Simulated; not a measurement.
# What HF and r²SCAN cost for C2H4BK

C2H4BK has 8 atoms, and is taken here as neutral and with spin multiplicity 1. A run at the r²SCAN-D4/def2-SVP level (86 basis functions) finished in 0.74 s, on 2 threads of an Intel Xeon 6975P-C (Granite Rapids). Every run below took under ten seconds.

Neighbour distances include: K–C 3.47 Å, K–B 2.67 Å, C–C 1.34 Å, B–C 1.52 Å. Single points, computed with an electronic-structure code. Hardware for each run: 2 threads of an Intel Xeon 6975P-C (Granite Rapids).
- r²SCAN-D4 (def2-SVP, 86 functions; no search from other starts): 0.74 s; energy −703.02765 hartree
- HF (STO-3G, 32 functions): 0.10 s; energy −694.46263 hartree

No ratio is drawn from the two times, since the runs differ in settings.

The r²SCAN-D4/def2-SVP run was launched with `dft run input.yaml --threads 2 --pin off --max-ram 4350MiB --events-out events.jsonl --progress --plain --runs-dir runs`.

Times are wall-clock times, each measured once on a shared host, where other jobs can slow it. The program was a development build of December 2026, and later builds may differ in speed. Unless noted, its times include a search for a lower state from other starts. The results hold for the settings shown, and need not be converged.
